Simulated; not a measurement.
# What PBE and r²SCAN cost for MgMnPd2

The system is a crystal of composition MgMnPd2. A relaxation of cell and atoms at the r²SCAN level (4 atoms, 12×12×12 k mesh) took 2.8 min, on 1 thread of an Intel Xeon Platinum 8488C (Sapphire Rapids). Every run below took under five minutes.

Starting cell: 4 atoms, space group Fm-3m, edges of 4.425 Å, angles of 60°, 15.32 Å³ per atom. Relaxations of cell and atoms, run with an electronic-structure code. Further output: populations. Settings: a 12×12×12 k mesh; spin-polarised.

| Method | Basis | Relaxed volume (Å³/atom) | Gap (eV) | Net moment (μB) | Wall time | Hardware |
| --- | --- | --- | --- | --- | --- | --- |
| PBE | PAW, 420 eV | 15.58 | none | 4.39 | 1.7 min | 1 thread, Arm Neoverse V1 |
| r²SCAN | PAW, 500 eV | 15.34 | none | 4.58 | 2.8 min | 1 thread, Intel Xeon Platinum 8488C (Sapphire Rapids) |

No cost ratio is given, since the runs differ in hardware and settings.

The r²SCAN run was launched with `dft run input.yaml --threads 1 --pin off --max-ram 2560MiB --backend cpu --events-out ev --progress --plain --runs-dir out`.

Times are wall-clock times, each measured once on a shared host, where other jobs can slow it. The times of the program are those of a development build of December 2026. With spin, its times can include a search for a lower state. Some runs may not have reached the lowest state. The results hold for the settings shown, and need not be converged.
